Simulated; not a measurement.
# The cost of calculations on AlSiAsH4

AlSiAsH4 has 7 atoms, and is taken here as neutral and with spin multiplicity 1. A run at the CCSD(T)/def2-TZVP level (146 basis functions) finished in 74 s, on 1 thread of an AMD EPYC (Zen 3). Every run below took under five minutes.

Neighbour distances include: Si–As 2.35 Å, Al–As 2.26 Å, Al–Si 2.61 Å, Si–H 1.49 to 1.58 Å. Single points, run with an electronic-structure code. Hardware for each run: 1 thread of an AMD EPYC (Zen 3).
- PBE0 (def2-TZVPD, 176 functions; also forces): 24 s; energy −2769.70725 hartree, HOMO–LUMO gap 4.44 eV, dipole 1.99 D
- CCSD(T) (def2-TZVP, 146 functions; 19 frozen orbitals): 74 s; energy −2767.89903 hartree, correlation energy −0.51247 hartree

No ratio is drawn from the two times, since the runs differ in settings.

The CCSD(T)/def2-TZVP run was launched with `dft run input.yaml --threads 1 --pin off --max-ram 2610MiB --events-out events.jsonl --progress --plain --runs-dir runs`.

Each time is the wall time of a single run on a shared host, where other jobs can slow it. The times of the program are those of a development build of December 2026. Unless noted, its times include a search for a lower state from other starts. Results belong to these settings; their convergence is not shown here.
